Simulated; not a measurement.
# The cost of calculations on C2H8BBrSi

C2H8BBrSi (SMILES BC[SiH](C)Br) has 13 atoms, and is taken here as neutral and with spin multiplicity 1. A run at the CCSD(T)/def2-SVP level (132 basis functions) took 29 s, on 2 threads of an AMD EPYC 7R43 (Zen 3). Every run below took under a minute.

Neighbour distances include: Si–Br 2.25 Å, Si–C 1.87 to 1.89 Å, B–C 1.55 Å, Si–H 1.49 Å. Single points, computed with an electronic-structure code. Hardware for each run: 2 threads of an AMD EPYC 7R43 (Zen 3).
- MP2 (def2-TZVPP, 295 functions; 17 frozen orbitals): 14 s; energy −2967.39053 hartree, correlation energy −0.85387 hartree
- CCSD(T) (def2-SVP, 132 functions; 17 frozen orbitals): 29 s; energy −2966.78119 hartree, correlation energy −0.77922 hartree

No ratio is drawn from the two times, since the runs differ in settings.

Another geometry was used too. Neighbour distances include: Si–Br 2.23 Å, Si–C 1.89 to 1.91 Å, B–C 1.55 Å, Si–H 1.46 Å. Single point, run with an electronic-structure code. Settings: def2-SVP (132 functions); no search from other starts. r²SCAN-D4 took 2.7 s on 2 threads of an AMD EPYC 7R43 (Zen 3). Result: energy −2968.98668 hartree, HOMO–LUMO gap 5.08 eV.

The CCSD(T)/def2-SVP run was launched with `dft run input.yaml --threads 2 --pin off --max-ram 5220MiB --events-out events.jsonl --progress --plain --runs-dir runs`.

Times are wall-clock times, each measured once on a shared host, where other jobs can slow it. The program was a development build of December 2026, and later builds may differ in speed. Unless noted, its times include a search for a lower state from other starts. Results belong to these settings; their convergence is not shown here.
